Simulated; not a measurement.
# The cost of calculations on Al16CN14

The system is a supercell of composition Al16CN14 with a charge of +2 per cell. A run at the HSE06 level (31 atoms, 1×1×1 shifted k mesh) needed 11 s, on 8 threads of an Arm Neoverse V2, building on an earlier run. Every run below took under a minute.

Cell: 31 atoms, edges of 6.260, 6.260 and 10.035 Å, angles of 90°, 90° and 120°, 10.98 Å³ per atom. Single points with forces, run with an electronic-structure code. Settings: a 1×1×1 shifted k mesh; no spin polarisation. Each run used 8 threads of an Arm Neoverse V2.

| Method | Basis | Gap (eV) | Largest force (eV/Å) | Wall time | Notes |
| --- | --- | --- | --- | --- | --- |
| PBE | PAW (an earlier set), 550 eV | 1.22 | 0.013 | 2.2 s |  |
| r²SCAN | PAW (an earlier set), 500 eV | 1.48 | 0.175 | 3.2 s |  |
| HSE06 | PAW (an earlier set), 420 eV | 2.23 | 0.310 | 11 s | started from an earlier run; also populations and analysis of states |

No ratio to PBE is drawn for r²SCAN or HSE06, since the runs differ in settings.

The HSE06 run was launched with `dft run input.yaml --threads 8 --pin off --max-ram 19783MiB --backend cpu --events-out ev --progress --plain --runs-dir out`.

Times are wall-clock times, each measured once on a shared host, where other jobs can slow it. The times of the program are those of a development build of December 2026. Gaps lie between the cell's highest filled and lowest empty level on the k mesh. The 1×1×1 mesh is coarse, and a denser one would cost more. Results belong to these settings; their convergence is not shown here.
